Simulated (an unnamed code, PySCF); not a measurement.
# C6H5FS at 4 levels of theory: results, times and hardware

C6H5FS (SMILES Fc1ccccc1S) has 13 atoms, and is taken here as neutral and with spin multiplicity 1. A run at the CCSD(T)/def2-SVP level (141 basis functions) took 61 s in the unnamed code, on 2 threads of an Arm Neoverse V2.

Neighbour distances include: C–S 1.78 Å, C–F 1.35 Å, C–C 1.39 to 1.40 Å, S–H 1.35 Å. Single points, computed with the unnamed code. Each run used 2 threads of an Arm Neoverse V2.

| Method | Basis | Energy (hartree) | Correlation energy (hartree) | Wall time | Notes |
| --- | --- | --- | --- | --- | --- |
| MP2 | def2-TZVPP (329 functions) | −728.58003 | −1.36302 | 22 s | 12 frozen orbitals |
| CCSD(T) | def2-SVP (141 functions) | −727.88434 | −1.18124 | 61 s | 12 frozen orbitals |

No cost ratio is given, since the runs differ in settings.

Another geometry was used too. Neighbour distances include: C–S 1.76 Å, C–F 1.34 Å, C–C 1.39 to 1.40 Å, S–H 1.35 Å. TDDFT calculation with polarisability, computed with PySCF 2.14.0 (with in-house routines). Settings: def2-SVPD (210 functions); density fitting; continuum solvent, chloroform; CAM-B3LYP (6 singlets). Result: lowest singlet excitation 5.06 eV, HOMO–LUMO gap 8.15 eV.

Another geometry was used too. Neighbour distances include: C–S 1.76 Å, C–F 1.36 Å, C–C 1.38 to 1.39 Å, S–H 1.33 Å. Single point, run with the unnamed code. Settings: def2-SVP (141 functions); no search from other starts. r²SCAN-D4 took 4.5 s on 2 threads of an Arm Neoverse V2. Result: energy −729.10684 hartree, HOMO–LUMO gap 4.40 eV.

The CCSD(T)/def2-SVP run was launched with `dft run input.yaml --threads 2 --pin off --max-ram 5220MiB --events-out events.jsonl --progress --plain --runs-dir runs`.

Times are wall-clock times, each measured once on a shared host, where other jobs can slow it. The unnamed code was a development build of December 2026, and later builds may differ in speed. Unless noted, its times include a search for a lower state from other starts. Results belong to these settings; their convergence is not shown here.
